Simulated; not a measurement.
C2H6F2Si2 at 8 levels of theory: results, times and hardware

C2H6F2Si2 (SMILES C=C[SiH](F)[SiH2]F) has 12 atoms, and is taken here as neutral and with spin multiplicity 1. A run at the CCSD(T)/def2-TZVPP level (292 basis functions) needed 3.7 s, on one NVIDIA H100 GPU and 2 threads of an AMD EPYC 7R13 (Zen 3).

Neighbour distances include: Si–Si 2.36 Å, Si–F 1.61 Å, Si–C 1.85 Å, C–C 1.33 Å. Single points, computed with an electronic-structure code. Each run used one NVIDIA H100 GPU and 2 threads of an AMD EPYC 7R13 (Zen 3).

Method     Basis                       Energy (hartree)  Correlation energy (hartree)  HOMO–LUMO gap (eV)  Dipole (D)  Wall time  Notes
PBE-D4     def2-TZVPP (292 functions)  −858.13694        –                             4.57                0.89        2.3 s      also forces
r²SCAN-D4  def2-TZVPP (292 functions)  −858.55058        –                             5.05                0.92        2.6 s      also forces
PBE0-D4    def2-TZVPP (292 functions)  −858.20442        –                             6.60                –           2.0 s
ωB97M-V    def2-TZVPP (292 functions)  −858.59880        –                             10.49               0.94        4.1 s      also forces
ωB97X-V    def2-TZVPP (292 functions)  −858.55038        –                             10.95               –           2.5 s
B2PLYP     def2-TZVPP (292 functions)  −858.31550        –                             –                   –           2.5 s      14 frozen orbitals
MP2        def2-QZVPP (548 functions)  −857.40138        −1.14442                      –                   –           4.5 s      14 frozen orbitals
CCSD(T)    def2-TZVPP (292 functions)  −857.36815        −1.14270                      –                   –           3.7 s      14 frozen orbitals

No ratio to PBE-D4/def2-TZVPP is drawn for the higher levels, because of different settings or a GPU on a shared host.

The CCSD(T)/def2-TZVPP run was launched with:
    dft run in.yaml --threads 2 --pin off --events-out ev --progress --plain --max-ram 22528MiB --backend cuda --devices 0, --max-vram 18GiB

Each time is the wall time of a single run on a host shared with other jobs, which makes it rough. Other jobs may have used the GPU too. The times of the program are those of a development build of December 2026. Unless noted, its times include a search for a lower state from other starts. Results belong to these settings; their convergence is not shown here.
